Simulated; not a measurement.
# CH5BOSi: results and run times by method

CH5BOSi has 9 atoms, and is taken here as neutral and with spin multiplicity 1. A run at the CCSD(T)/def2-TZVPP level (205 basis functions) took 59 s, on 2 threads of an AMD EPYC 7R43 (Zen 3).

Neighbour distances include: Si–O 1.78 Å, B–Si 1.97 Å, C–O 1.30 Å, B–O 1.73 Å. Single points, computed with an electronic-structure code. Settings: def2-TZVPP (205 functions). Hardware for each run: 2 threads of an AMD EPYC 7R43 (Zen 3).
- PBE-D4: 2.2 s; energy −430.27186 hartree
- r²SCAN-D4: 3.9 s; energy −430.48726 hartree
- B3LYP-D4: 2.7 s; energy −430.63990 hartree
- PBE0-D4: 3.0 s; energy −430.30757 hartree, HOMO–LUMO gap 4.52 eV
- ωB97M-V: 8.0 s; energy −430.51802 hartree
- CCSD(T) (8 frozen orbitals): 59 s; energy −429.86377 hartree, correlation energy −0.67780 hartree

At the same numerical settings on the same kind of machine, r²SCAN-D4 took about 1.8 times as long as PBE-D4, ωB97M-V about 3.7 times and CCSD(T) about 27 times.

The CCSD(T) run was launched with `dft run in.yaml --threads 2 --pin off --events-out ev --progress --plain --max-ram 4352MiB`.

Each time is the wall time of a single run on a shared host, where other jobs can slow it. The program was a development build of December 2026, and later builds may differ in speed. Unless noted, its times include a search for a lower state from other starts. The results hold for the settings shown, and need not be converged.
